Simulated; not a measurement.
C5H9N at 2 levels of theory: results, times and hardware

C5H9N (SMILES CC(C)(C)C#N) has 15 atoms, and is taken here as neutral and with spin multiplicity 3, which need not be its ground state. A run at the B3LYP/6-31G* level (108 basis functions) finished in 4.7 min, on 1 thread of an AMD EPYC 7R43 (Zen 3).

Neighbour distances: C–N 1.15 Å, C–C 1.47 to 1.53 Å, C–H 1.09 Å. Single points, computed with an electronic-structure code. Settings: unrestricted. Each one ran with 1 thread of an AMD EPYC 7R43 (Zen 3).

Method  Basis                   Energy (hartree)  Wall time
HF      3-21G (72 functions)    −247.43110        56 s
B3LYP   6-31G* (108 functions)  −250.44614        4.7 min

No cost ratio is given, since the runs differ in settings.

The B3LYP/6-31G* run was launched with:
    dft run input.yaml --threads 1 --pin off --max-ram 3480MiB --events-out events.jsonl --progress --plain --runs-dir runs

Each time is the wall time of a single run on a shared host, where other jobs can slow it. The times of the program are those of a development build of December 2026. Unless noted, its times include a search for a lower state from other starts. Results belong to these settings; their convergence is not shown here.
